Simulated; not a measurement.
# The cost of calculations on Ga11AsO18

The system is a supercell of composition Ga11AsO18 with a charge of −1 per cell. A run at the PBE0 level (30 atoms, 1×1×1 shifted k mesh) needed 22 s, on one NVIDIA H100 GPU and 2 threads of an AMD EPYC 7R13 (Zen 3), building on an earlier run. Every run below took under a minute.

Cell: 30 atoms, edges of 9.250, 5.877 and 6.416 Å, angles of 103.3°, 103.9° and 90°, 10.96 Å³ per atom. Single points with forces, computed with an electronic-structure code. Settings: plane waves to 420 eV with PAW (an earlier set); a 1×1×1 shifted k mesh; spin-polarised; total moment held. Each run used one NVIDIA H100 GPU and 2 threads of an AMD EPYC 7R13 (Zen 3).
- PBE: 6.5 s; gap 0.11 eV, largest force 1.806 eV/Å, net moment 1.00 μB
- PBE0 (started from an earlier run): 22 s; gap 1.36 eV, largest force 2.098 eV/Å, net moment 1.00 μB

No ratio is drawn from the two times, since the runs differ in settings. From PBE to PBE0 the gap goes from 0.11 to 1.36 eV. At one k point in this cell, the results of PBE0 may be off. The forces show that the atoms are well away from equilibrium.

Each time is the wall time of a single run on a host shared with other jobs, which makes it rough. Other jobs may have used the GPU too. The program was a development build of December 2026, and later builds may differ in speed. With spin, its times can include a search for a lower state. Gaps lie between the cell's highest filled and lowest empty level on the k mesh. The 1×1×1 mesh is coarse, and a denser one would cost more. Results belong to these settings; their convergence is not shown here.
